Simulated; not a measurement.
# C9H16Hf: results and run times by method

C9H16Hf has 26 atoms, and is taken here as neutral and with spin multiplicity 1. A run at the CCSD(T)/def2-TZVP level (415 basis functions) took 1.8 min, on one NVIDIA H100 GPU and 2 threads of an AMD EPYC 7R13 (Zen 3), building on an earlier run. Every run below took under five minutes.

Neighbour distances: Hf–C 2.23 to 2.55 Å, C–C 1.42 to 1.50 Å, C–H 1.09 to 1.11 Å. Single points, run with an electronic-structure code. Settings: core potential. Hardware for each run: one NVIDIA H100 GPU and 2 threads of an AMD EPYC 7R13 (Zen 3).

| Method | Basis | Energy (hartree) | Correlation energy (hartree) | HOMO–LUMO gap (eV) | Dipole (D) | Wall time | Notes |
| --- | --- | --- | --- | --- | --- | --- | --- |
| PBE-D4 | def2-TZVP (415 functions) | −400.31610 | – | 4.24 | – | 13 s | no search from other starts; density fitting; started from an earlier run |
| r²SCAN-D4 | def2-TZVP (415 functions) | −400.58281 | – | 4.70 | 1.41 | 13 s | no search from other starts; density fitting; started from an earlier run; also forces |
| PBE0-D3(BJ) | def2-SVPD (343 functions) | −399.97290 | – | – | 1.44 | 16 s | also forces |
| PBE-QIDH | def2-TZVP (415 functions) | −400.16797 | – | – | – | 19 s | 9 frozen orbitals; no search from other starts; density fitting; started from an earlier run; also forces |
| RPA@PBE | def2-TZVP (415 functions) | −400.53401 | −2.89027 | – | – | 22 s | 9 frozen orbitals; no search from other starts; started from an earlier run |
| CCSD(T) | def2-TZVP (415 functions) | −399.70311 | −1.95783 | – | – | 1.8 min | 9 frozen orbitals; no search from other starts; started from an earlier run |

No ratio to PBE-D4/def2-TZVP is drawn for the higher levels, since the runs differ in settings. A busy host probably lengthened several of these runs.

The CCSD(T)/def2-TZVP run was launched with `dft run in.yaml --threads 2 --pin off --events-out ev --progress --plain --max-ram 32768MiB --backend cuda --devices 0, --max-vram 18GiB`.

Each time is the wall time of a single run on a host shared with other jobs, which makes it rough. Other jobs may have used the GPU too. The times of the program are those of a development build of December 2026. Unless noted, its times include a search for a lower state from other starts. Results belong to these settings; their convergence is not shown here.
